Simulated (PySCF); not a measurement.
Timings for SiHCl: HF, CCSD(T) and more

SiHCl has 3 atoms, and is taken here with a charge of −1 and with spin multiplicity 4, which need not be its ground state. A run at the CCSD(T)/jun-cc-pV(T+d)Z level (110 basis functions) took 78 s in PySCF, on 1 thread of an Intel Xeon at 2.8 GHz. Every run below took under five minutes.

Neighbour distances: Si–Cl 2.07 Å, Si–H 1.50 Å. Single points, run with PySCF 2.14.0 (with in-house routines). Settings: unrestricted. Each run used 1 thread of an Intel Xeon at 2.8 GHz.

Method        Basis                            Energy (hartree)  Correlation energy (hartree)  Wall time  Notes
HF            jun-cc-pV(T+d)Z (110 functions)  −748.97620        –                             0.81 s     density fitting
ωB97X-D3(BJ)  ma-def2-TZVP (88 functions)      −750.24271        –                             2.4 s      density fitting
MP2           jun-cc-pV(T+d)Z (110 functions)  −749.25596        −0.27972                      3.5 s      10 frozen orbitals
CCSD(T)       jun-cc-pV(T+d)Z (110 functions)  −749.30412        −0.32788                      78 s       10 frozen orbitals

On like hardware and at like settings, CCSD(T)/jun-cc-pV(T+d)Z took about 22 times as long as MP2/jun-cc-pV(T+d)Z. The highest filled level lies above zero in at least one run, where the extra charge is then held only by the finite basis. MP2/jun-cc-pV(T+d)Z gives 85 % of the correlation energy of CCSD(T)/jun-cc-pV(T+d)Z. The T1 diagnostic reaches 0.095, so coupled cluster is less dependable here than usual.

Each time is the wall time of a single run on a host shared with other jobs, which makes it rough. Results belong to these settings; their convergence is not shown here.
